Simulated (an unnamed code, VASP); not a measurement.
# Timings for Al48O71: HSE06

The system is a supercell of composition Al48O71 with a charge of +2 per cell. A run at the HSE06 level (119 atoms, 1×1×1 shifted k mesh) took 38 s in the unnamed code, on one NVIDIA GB300 GPU and 8 threads of an Arm Neoverse V2.

Cell: 119 atoms, edges of 11.813, 8.757 and 11.270 Å, angles of 90°, 104.1° and 90°, 9.50 Å³ per atom. Single point with forces, populations and analysis of states, run with the unnamed code. Settings: plane waves to 420 eV with PAW; a 1×1×1 shifted k mesh; no spin polarisation; symmetry off. HSE06 took 38 s on one NVIDIA GB300 GPU and 8 threads of an Arm Neoverse V2. Result: gap 5.03 eV, largest force 0.288 eV/Å.

Another structure of this composition: 119 atoms, edges of 9.548, 9.548 and 13.014 Å, angles of 90°, 90° and 120°, 8.63 Å³ per atom. Single point with forces and stress, computed with VASP 6.6.1. Settings: plane waves to 520 eV with PAW (Al, O); a 1×1×1 shifted k mesh; no spin polarisation; symmetry off; PBEsol. Result: largest force 0.037 eV/Å.

The HSE06 run was launched with `dft run in.yaml --threads 8 --pin off --max-ram 118750MiB --runs-dir r --events-out ev --progress --plain --backend cuda --devices 0,`.

Each time is the wall time of a single run on a shared host, where other jobs can slow it. Other jobs may have used the GPU too. The times of the unnamed code are those of a development build of December 2026. Gaps lie between the cell's highest filled and lowest empty level on the k mesh. The 1×1×1 mesh is coarse, and a denser one would cost more. The results hold for the settings shown, and need not be converged.
